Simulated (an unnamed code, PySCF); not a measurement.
# Timings for C4H7F3O: CCSD(T) and more

C4H7F3O (SMILES OCCCC(F)(F)F) has 15 atoms, and is taken here as neutral and with spin multiplicity 1. A run at the CCSD(T)/def2-SVP level (147 basis functions) needed 2.7 min in the unnamed code, on 2 threads of an Intel Xeon at 2.5 GHz (Skylake/Cascade Lake).

Neighbour distances include: C–F 1.34 Å, C–O 1.40 Å, C–C 1.50 to 1.52 Å, O–H 0.96 Å. Single points, computed with the unnamed code. Each run used 2 threads of an Intel Xeon at 2.5 GHz (Skylake/Cascade Lake).

| Method | Basis | Energy (hartree) | Correlation energy (hartree) | Wall time | Notes |
| --- | --- | --- | --- | --- | --- |
| MP2 | def2-TZVPP (346 functions) | −530.62788 | −1.65770 | 39 s | 8 frozen orbitals |
| CCSD(T) | def2-SVP (147 functions) | −529.70583 | −1.37438 | 2.7 min | 8 frozen orbitals |

No ratio is drawn from the two times, since the runs differ in settings.

Another geometry was used too. Neighbour distances include: C–F 1.34 Å, C–O 1.40 Å, C–C 1.51 to 1.53 Å, O–H 0.96 Å. NMR calculation with fields on a grid, run with PySCF 2.14.0 (with in-house routines). Settings: pcSseg-1 (171 functions); density fitting; KT2. Result: mean C shielding 117.2 ppm, mean H shielding 29.44 ppm, HOMO–LUMO gap 6.74 eV.

Another geometry was used too. Neighbour distances include: C–F 1.34 Å, C–O 1.41 Å, C–C 1.51 to 1.53 Å, O–H 0.96 Å. Single point, computed with the unnamed code. Settings: def2-SVP (147 functions); no search from other starts. r²SCAN-D4 took 6.3 s on 2 threads of an Intel Xeon at 2.5 GHz (Skylake/Cascade Lake). Result: energy −530.74770 hartree, HOMO–LUMO gap 7.95 eV.

The CCSD(T)/def2-SVP run was launched with `dft run input.yaml --threads 2 --pin off --max-ram 5220MiB --events-out events.jsonl --progress --plain --runs-dir runs`.

Times are wall-clock times, each measured once on a shared host, where other jobs can slow it. The unnamed code was a development build of December 2026, and later builds may differ in speed. Unless noted, its times include a search for a lower state from other starts. Results belong to these settings; their convergence is not shown here.
